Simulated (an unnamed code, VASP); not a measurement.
# AlH3O3 at 2 levels of theory: results, times and hardware

The system is a periodic cell of composition AlH3O3. A run at the r²SCAN level (56 atoms, 3×4×2 k mesh) took 2.0 min in the unnamed code, on 1 thread of an Intel Xeon 6975P-C (Granite Rapids).

Cell: 56 atoms, space group Pc, edges of 8.682, 5.180 and 12.733 Å, angles of 90°, 131.6° and 90°, 7.65 Å³ per atom. Single points with forces, stress, populations and field gradients, run with the unnamed code. Settings: a 3×4×2 k mesh; no spin polarisation. Hardware for each run: 1 thread of an Intel Xeon 6975P-C (Granite Rapids).

| Method | Basis | Gap (eV) | Pressure (GPa) | Largest force (eV/Å) | Wall time |
| --- | --- | --- | --- | --- | --- |
| PBE | PAW, 420 eV | 4.03 | 0.2 | 0.417 | 68 s |
| r²SCAN | PAW, 500 eV | 4.60 | −5.1 | 0.726 | 2.0 min |

No cost ratio is given, since the runs differ in settings.

The cell is the same as above. Single point with forces, stress and field gradients, computed with VASP 6.6.1. Settings: plane waves to 580 eV with PAW (Al, H, O); a 3×4×2 k mesh; no spin polarisation. r²SCAN result: gap 4.58 eV, pressure −5.5 GPa, largest force 0.594 eV/Å.

The forces show that the atoms are well away from equilibrium.

The r²SCAN (unnamed code) run was launched with `dft run input.yaml --threads 1 --pin off --max-ram 2560MiB --backend cpu --events-out ev --progress --plain --runs-dir out`.

Times are wall-clock times, each measured once on a host shared with other jobs, which makes it rough. The times of the unnamed code are those of a development build of December 2026. Gaps are read on the k mesh, which can miss the band edges. Results belong to these settings; their convergence is not shown here.
